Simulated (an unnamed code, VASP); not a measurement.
# How long does HSE06 take for PtSi31C32?

The system is a supercell of composition PtSi31C32 with a charge of +1 per cell. A run at the HSE06 level (64 atoms, 1×1×1 k mesh) finished in 9.7 min in VASP, on one NVIDIA H100 GPU and 4 MPI ranks on an AMD EPYC 7R13 (Zen 3).

Cell: 64 atoms, edges of 8.714 Å, angles of 90°, 10.34 Å³ per atom. Single points with forces and populations, run with the unnamed code. Settings: spin-polarised. Each one ran with one NVIDIA H100 GPU and 2 threads of an AMD EPYC 7R13 (Zen 3).

| Method | Basis | k mesh | Gap (eV) | Largest force (eV/Å) | Net moment (μB) | Notes |
| --- | --- | --- | --- | --- | --- | --- |
| PBE | PAW, 420 eV | 1×1×1 shifted | 0.39 | 0.202 | 1.00 | symmetry off; also analysis of states |
| PBEsol | PAW, 420 eV | 3×3×3 | 0.02 | 0.394 | 1.00 |  |
| r²SCAN | PAW, 500 eV | 1×1×1 shifted | 0.63 | 0.343 | 1.00 | symmetry off; also analysis of states |

No ratio to PBE is drawn for r²SCAN, since the runs differ in settings.

The cell is the same as above. Single points with forces, stress and populations, run with VASP 6.6.1. Settings: plane waves to 520 eV with PAW (C, Pt, Si); a 1×1×1 k mesh; spin-polarised.

| Method | Largest force (eV/Å) | Net moment (μB) | Wall time | Hardware | Notes |
| --- | --- | --- | --- | --- | --- |
| PBEsol | 0.567 | 0.01 | 9.5 min | 1 MPI rank, Intel Xeon |  |
| HSE06 | 0.372 | 1.00 | 9.7 min | 1 × NVIDIA H100 + 4 MPI ranks, AMD EPYC 7R13 (Zen 3) | PRECFOCK = Fast |

No ratio is drawn from the two times, since the runs differ in hardware and settings. The time of HSE06 includes a first step with PBE, which took 2.7 min. A busy host probably lengthened the run of HSE06.

Each step of the HSE06 run was launched with `mpirun -np 4 vasp_gam > vasp.out`.

Times are wall-clock times, each measured once on a shared host, where other jobs can slow it. Other jobs may have used the GPU too. The unnamed code was a development build of December 2026. Gaps lie between the cell's highest filled and lowest empty level on the k mesh. The 1×1×1 mesh is coarse, and a denser one would cost more. The results hold for the settings shown, and need not be converged.
